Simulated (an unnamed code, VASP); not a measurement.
# What HSE06 cost for Ba4Sr4Ti4Sn4O24

The system is an interface cell of composition Ba4Sr4Ti4Sn4O24. A run at the HSE06 level (40 atoms, 4×4×1 k mesh) finished in 26 s in the unnamed code, on one NVIDIA H100 GPU and 11 threads of an AMD EPYC 7R13 (Zen 3).

Cell: 40 atoms, edges of 4.122, 4.122 and 31.585 Å, angles of 90°. Single points with forces, populations and analysis of states, run with the unnamed code. Settings: a 4×4×1 k mesh; no spin polarisation. Hardware for each run: one NVIDIA H100 GPU and 11 threads of an AMD EPYC 7R13 (Zen 3).

| Method | Basis | Gap (eV) | Largest force (eV/Å) | Wall time | Notes |
| --- | --- | --- | --- | --- | --- |
| r²SCAN | PAW, 500 eV | 1.64 | 0.147 | 3.9 s |  |
| HSE06 | PAW, 420 eV | 2.51 | 0.113 | 26 s | also fields on a grid |

No cost ratio is given, since the runs differ in settings.

The cell is the same as above. Single points with forces, stress and fields on a grid, computed with VASP 6.6.1. Settings: no spin polarisation. Hardware for each run: 1 MPI rank on an Intel Xeon.

| Method | Basis | k mesh | Gap (eV) | Largest force (eV/Å) |
| --- | --- | --- | --- | --- |
| PBEsol | PAW (Ba_sv, O, Sn_d, Sr_sv, Ti_sv), 520 eV | 5×5×1 | 1.00 | 0.048 |
| r²SCAN | PAW (Ba_sv, O, Sn_d, Sr_sv, Ti_sv), 580 eV | 4×4×1 | 1.64 | 0.163 |

The HSE06 run was launched with `dft run in.yaml --threads 11 --pin off --max-ram 161500MiB --runs-dir r --events-out ev --progress --plain --backend cuda --devices 0, --max-vram 75GiB`.

Times are wall-clock times, each measured once on a host shared with other jobs, which makes it rough. Other jobs may have used the GPU too. The unnamed code was a development build of December 2026, and later builds may differ in speed. Gaps lie between the cell's highest filled and lowest empty level on the k mesh. The results hold for the settings shown, and need not be converged.
